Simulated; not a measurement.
# What PBE and CCSD(T) cost for KSiH3F

KSiH3F has 6 atoms, and is taken here with a charge of +1 and with spin multiplicity 1. A run at the CCSD(T)/def2-TZVPPD level (175 basis functions) needed 67 s, on 2 threads of an AMD EPYC 7571.

Neighbour distances: K–F 2.56 Å, Si–F 1.65 Å, Si–H 1.48 Å. Single points, computed with an electronic-structure code. Each one ran with 2 threads of an AMD EPYC 7571.

| Method | Basis | Energy (hartree) | Correlation energy (hartree) | HOMO–LUMO gap (eV) | Wall time | Notes |
| --- | --- | --- | --- | --- | --- | --- |
| BLYP-D4 | def2-TZVPPD (175 functions) | −991.00109 | – | – | 5.5 s |  |
| PBE-D4 | def2-TZVPPD (175 functions) | −990.53911 | – | – | 4.1 s |  |
| B97M-V | def2-TZVPPD (175 functions) | −990.74838 | – | – | 21 s |  |
| r²SCAN-D4 | def2-TZVPPD (175 functions) | −990.90878 | – | – | 9.5 s |  |
| HF | STO-3G (30 functions) | −978.44615 | – | – | 0.30 s |  |
| B3LYP-D4 | def2-TZVPPD (175 functions) | −991.05798 | – | – | 7.5 s |  |
| PBE0-D4 | def2-TZVPPD (175 functions) | −990.62174 | – | 8.44 | 6.0 s |  |
| ωB97M-V | def2-TZVPPD (175 functions) | −990.93425 | – | – | 22 s |  |
| B2PLYP | def2-TZVPPD (175 functions) | −990.69393 | – | – | 12 s | 11 frozen orbitals |
| MP2 | def2-QZVPPD (311 functions) | −989.90252 | −0.61834 | – | 22 s | 11 frozen orbitals |
| CCSD(T) | def2-TZVPPD (175 functions) | −989.84302 | −0.58397 | – | 67 s | 11 frozen orbitals |

With matching settings and hardware, ωB97M-V/def2-TZVPPD took about 5.4 times as long as PBE-D4/def2-TZVPPD, B2PLYP/def2-TZVPPD about 2.8 times and CCSD(T)/def2-TZVPPD about 16 times. No ratio to PBE-D4/def2-TZVPPD is drawn for MP2/def2-QZVPPD, since the runs differ in settings.

The CCSD(T)/def2-TZVPPD run was launched with `dft run in.yaml --threads 2 --pin off --events-out ev --progress --plain --max-ram 5222MiB`.

Times are wall-clock times, each measured once on a host shared with other jobs, which makes it rough. The program was a development build of December 2026, and later builds may differ in speed. Unless noted, its times include a search for a lower state from other starts. The results hold for the settings shown, and need not be converged.
